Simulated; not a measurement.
# Timings for C22N2: r²SCAN and HSE06

The system is a supercell of composition C22N2 with a charge of +1 per cell. A run at the HSE06 level (24 atoms, 1×1×1 shifted k mesh) took 3.8 s, on one NVIDIA H100 GPU and 4 threads of an AMD EPYC 7R13 (Zen 3).

Cell: 24 atoms, edges of 5.026, 5.026 and 7.539 Å, angles of 60°, 5.61 Å³ per atom. Single points with forces, populations and analysis of states, computed with an electronic-structure code. Settings: a 1×1×1 shifted k mesh; spin-polarised; symmetry off.

| Method | Basis | Gap (eV) | Largest force (eV/Å) | Net moment (μB) | Wall time | Hardware |
| --- | --- | --- | --- | --- | --- | --- |
| r²SCAN | PAW, 500 eV | 1.64 | 0.209 | 1.00 | 9.4 s | 4 threads, AMD EPYC 7R13 (Zen 3) |
| HSE06 | PAW, 420 eV | 2.86 | 0.254 | 1.00 | 3.8 s | 1 × NVIDIA H100 + 4 threads, AMD EPYC 7R13 (Zen 3) |

No cost ratio is given, since the runs differ in hardware and settings. At one k point in this cell, the results of HSE06 may be off.

The HSE06 run was launched with `dft run in.yaml --threads 4 --pin off --max-ram 42750MiB --runs-dir r --events-out ev --progress --plain --backend cuda --devices 0, --max-vram 37GiB`.

Each time is the wall time of a single run on a host shared with other jobs, which makes it rough. Other jobs may have used the GPU too. The program was a development build of December 2026, and later builds may differ in speed. With spin, its times can include a search for a lower state. Gaps lie between the cell's highest filled and lowest empty level on the k mesh. The 1×1×1 mesh is coarse, and a denser one would cost more. The results hold for the settings shown, and need not be converged.
